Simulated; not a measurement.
# Timings for C3H4Mg: HF and r²SCAN

C3H4Mg has 8 atoms, and is taken here as neutral and with spin multiplicity 1. A run at the r²SCAN-D4/def2-SVP level (80 basis functions) took 2.5 s, on 2 threads of an Intel Xeon at 2.5 GHz (Skylake/Cascade Lake).

Neighbour distances: Mg–C 2.20 to 2.64 Å, C–C 1.25 to 1.42 Å, Mg–H 1.90 Å, C–H 1.08 to 1.21 Å. Single points, computed with an electronic-structure code. Each run used 2 threads of an Intel Xeon at 2.5 GHz (Skylake/Cascade Lake).
- r²SCAN-D4 (def2-SVP, 80 functions; no search from other starts): 2.5 s; energy −316.43403 hartree, HOMO–LUMO gap 2.30 eV
- HF (STO-3G, 28 functions): 0.35 s; energy −311.42035 hartree

No cost ratio is given, since the runs differ in settings.

The r²SCAN-D4/def2-SVP run was launched with `dft run input.yaml --threads 2 --pin off --max-ram 4350MiB --events-out events.jsonl --progress --plain --runs-dir runs`.

Times are wall-clock times, each measured once on a host shared with other jobs, which makes it rough. The times of the program are those of a development build of December 2026. Unless noted, its times include a search for a lower state from other starts. The results hold for the settings shown, and need not be converged.
